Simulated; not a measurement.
# How long does r²SCAN take for C4H8O3Si?

C4H8O3Si (SMILES COC(=O)C=CO[SiH3]) has 16 atoms, and is taken here as neutral and with spin multiplicity 1. A run at the r²SCAN-D4/def2-SVP level (156 basis functions) took 0.70 s, on 4 threads of an AMD EPYC 9R45 (Zen 5). Every run below took under ten seconds.

Neighbour distances include: Si–O 1.64 Å, C–O 1.21 to 1.42 Å, C–C 1.34 to 1.46 Å, Si–H 1.45 to 1.46 Å. Single points, computed with an electronic-structure code. Hardware for each run: 4 threads of an AMD EPYC 9R45 (Zen 5).
- r²SCAN-D4 (def2-SVP, 156 functions; no search from other starts): 0.70 s; energy −671.80608 hartree
- HF (STO-3G, 52 functions): 0.12 s; energy −661.38388 hartree

No ratio is drawn from the two times, since the runs differ in settings.

The r²SCAN-D4/def2-SVP run was launched with `dft run input.yaml --threads 4 --pin off --max-ram 7830MiB --events-out events.jsonl --progress --plain --runs-dir runs`.

Times are wall-clock times, each measured once on a host shared with other jobs, which makes it rough. The times of the program are those of a development build of December 2026. Unless noted, its times include a search for a lower state from other starts. Results belong to these settings; their convergence is not shown here.
